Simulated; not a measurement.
# Timings for GeSi15C16: PBEsol and HSE06

The system is a periodic cell of composition GeSi15C16. A run at the HSE06+SOC level (128 atoms, 1×1×1 k mesh) needed 4.6 min, on one NVIDIA GB200 GPU and 8 threads of an Arm Neoverse V2. Every run below took under five minutes.

Cell: 128 atoms, space group P1, edges of 12.359 Å, angles of 60°, 10.43 Å³ per atom. Single point with forces, populations and analysis of states, computed with an electronic-structure code. Settings: plane waves to 420 eV with fully relativistic PAW; a 1×1×1 k mesh; noncollinear spin. HSE06+SOC took 4.6 min on one NVIDIA GB200 GPU and 8 threads of an Arm Neoverse V2. Result: gap 2.22 eV, largest force 0.115 eV/Å.

Starting cell: 128 atoms, space group P1, edges of 12.358 Å, angles of 60°, 10.43 Å³ per atom. Relaxation of the atoms and part of the cell, computed with an electronic-structure code. Further output: populations. Settings: plane waves to 420 eV with PAW; a 1×1×1 shifted k mesh; no spin polarisation. PBEsol took 5.8 s on one NVIDIA GB200 GPU and 8 threads of an Arm Neoverse V2. Result: relaxed volume 10.43 Å³/atom, gap 2.32 eV.

The HSE06+SOC run was launched with `dft run in.yaml --threads 8 --pin off --max-ram 118750MiB --runs-dir r --events-out ev --progress --plain --backend cuda --devices 0, --max-vram 170GiB`.

Times are wall-clock times, each measured once on a host shared with other jobs, which makes it rough. Other jobs may have used the GPU too. The program was a development build of December 2026, and later builds may differ in speed. With spin, its times can include a search for a lower state. Gaps are read on the k mesh, which can miss the band edges. The results hold for the settings shown, and need not be converged.
